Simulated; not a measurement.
# What PBE and HSE06 cost for Cd8Se8

The system is an interface cell of composition Cd8Se8. A run at the HSE06 level (16 atoms, 6×6×1 k mesh) finished in 3.7 min, on 4 threads of an Intel Xeon Platinum 8375C (Ice Lake). Every run below took under five minutes.

Cell: 16 atoms, edges of 4.382, 4.382 and 28.621 Å, angles of 90°, 90° and 120°. Single points with fields on a grid, computed with an electronic-structure code. Settings: plane waves to 420 eV with PAW (an earlier set); no spin polarisation. Each run used 4 threads of an Intel Xeon Platinum 8375C (Ice Lake).

| Method | k mesh | Gap (eV) | Wall time | Notes |
| --- | --- | --- | --- | --- |
| PBE-D3(BJ) | 9×9×1 | 0.50 | 29 s | also forces |
| HSE06 | 6×6×1 | 1.42 | 3.7 min |  |

No ratio is drawn from the two times, since the runs differ in settings.

Another structure of this composition, at the start: 16 atoms, edges of 4.314, 4.314 and 28.182 Å, angles of 90°, 90° and 120°. Relaxation of the atoms and part of the cell, computed with an electronic-structure code. Settings: plane waves to 500 eV with PAW (an earlier set); a 9×9×2 k mesh; no spin polarisation. r²SCAN+rVV10 took 4.5 min on 4 threads of an Intel Xeon Platinum 8488C (Sapphire Rapids). Result: gap 1.03 eV.

The HSE06 run was launched with `dft run input.yaml --threads 4 --pin off --max-ram 10240MiB --backend cpu --events-out ev --progress --plain --runs-dir out`.

Times are wall-clock times, each measured once on a shared host, where other jobs can slow it. The program was a development build of December 2026, and later builds may differ in speed. Gaps lie between the cell's highest filled and lowest empty level on the k mesh. The results hold for the settings shown, and need not be converged.
